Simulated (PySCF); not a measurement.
# How long does ωB97X take for DyH4?

DyH4 has 5 atoms, and is taken here as neutral and with spin multiplicity 1. A run at the ωB97X level (50 basis functions) finished in 1.7 s in PySCF, on 2 threads of an Arm Neoverse V1, building on an earlier run. Every run below took under ten seconds.

Neighbour distances: Dy–H 1.89 Å. Single points with forces, run with PySCF 2.14.0. Settings: Dy lcecp-2-SVP with ECP54, H def2-SVP (50 functions); density fitting; 8 f electrons in the core, outside the multiplicity; started from an earlier run. Hardware for each run: 2 threads of an Arm Neoverse V1.

| Method | Energy (hartree) | HOMO–LUMO gap (eV) | Wall time |
| --- | --- | --- | --- |
| M06-L | −46.32518 | 4.70 | 2.1 s |
| ωB97X | −46.30897 | 10.61 | 1.7 s |

No ratio is drawn from the two times, because of a start from an earlier run.

The ωB97X run was launched with `OMP_NUM_THREADS=2 python run.py`.

Each time is the wall time of a single run on a host shared with other jobs, which makes it rough. Results belong to these settings; their convergence is not shown here.
